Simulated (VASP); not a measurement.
# What LDA and r²SCAN cost for TcPt

The system is a crystal of composition TcPt. A relaxation of cell and atoms at the r²SCAN-D3(BJ) level (4 atoms, 5×5×5 k mesh) needed 7.8 min in VASP, with 1 MPI rank on an Intel Xeon.

Starting cell: 4 atoms, space group P4/mmm, edges of 3.885 Å, angles of 90°, 14.66 Å³ per atom. Relaxations of cell and atoms, run with VASP 6.6.1. Settings: no spin polarisation.

| Method | Basis | k mesh | Relaxed volume (Å³/atom) | Gap (eV) | Wall time | Hardware |
| --- | --- | --- | --- | --- | --- | --- |
| LDA | PAW (Pt, Tc_pv), 600 eV | 6×6×6 | 14.14 | none | 8.7 min | 1 MPI rank, virtual AMD Turin |
| r²SCAN-D3(BJ) | PAW (Pt, Tc_pv), 550 eV | 5×5×5 | 14.44 | none | 7.8 min | 1 MPI rank, Intel Xeon |

No ratio is drawn from the two times, since the runs differ in hardware and settings. The time of r²SCAN-D3(BJ) includes a first relaxation with PBE, which took 1.8 min. A busy host probably lengthened the run of LDA.

Each step of the r²SCAN-D3(BJ) run was launched with `mpirun -np 1 vasp_std > vasp.out`.

Times are wall-clock times, each measured once on a shared host, where other jobs can slow it. Results belong to these settings; their convergence is not shown here.
